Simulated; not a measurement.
How long does CCSD(T) take for In2NH5?

In2NH5 has 8 atoms, and is taken here as neutral and with spin multiplicity 1. A run at the CCSD(T)/def2-TZVP level (161 basis functions) needed 22 s, on 2 threads of an Intel Xeon 6975P-C (Granite Rapids). Every run below took under a minute.

Neighbour distances: In–In 2.87 Å, In–N 2.05 Å, In–H 1.84 to 1.90 Å, N–H 1.02 Å. Single points, run with an electronic-structure code. Settings: core potential. Each one ran with 2 threads of an Intel Xeon 6975P-C (Granite Rapids).

Method   Basis                       Energy (hartree)  Correlation energy (hartree)  HOMO–LUMO gap (eV)  Dipole (D)  Wall time  Notes
PBE0     def2-TZVPD (194 functions)  −437.97528        –                             5.59                1.92        4.5 s      also forces
CCSD(T)  def2-TZVP (161 functions)   −436.61788        −0.83924                      –                   –           22 s       9 frozen orbitals

No cost ratio is given, since the runs differ in settings.

Another geometry was used too. Neighbour distances: In–In 2.94 Å, In–N 2.05 Å, In–H 1.84 to 1.85 Å, N–H 1.02 Å. Single point, run with an electronic-structure code. Settings: def2-SVP (91 functions); no search from other starts; core potential. r²SCAN-D4 took 0.94 s on 2 threads of an Intel Xeon 6975P-C (Granite Rapids). Result: energy −438.05762 hartree, HOMO–LUMO gap 3.26 eV.

The CCSD(T)/def2-TZVP run was launched with:
    dft run input.yaml --threads 2 --pin off --max-ram 4350MiB --events-out events.jsonl --progress --plain --runs-dir runs

Each time is the wall time of a single run on a shared host, where other jobs can slow it. The times of the program are those of a development build of December 2026. Unless noted, its times include a search for a lower state from other starts. Results belong to these settings; their convergence is not shown here.
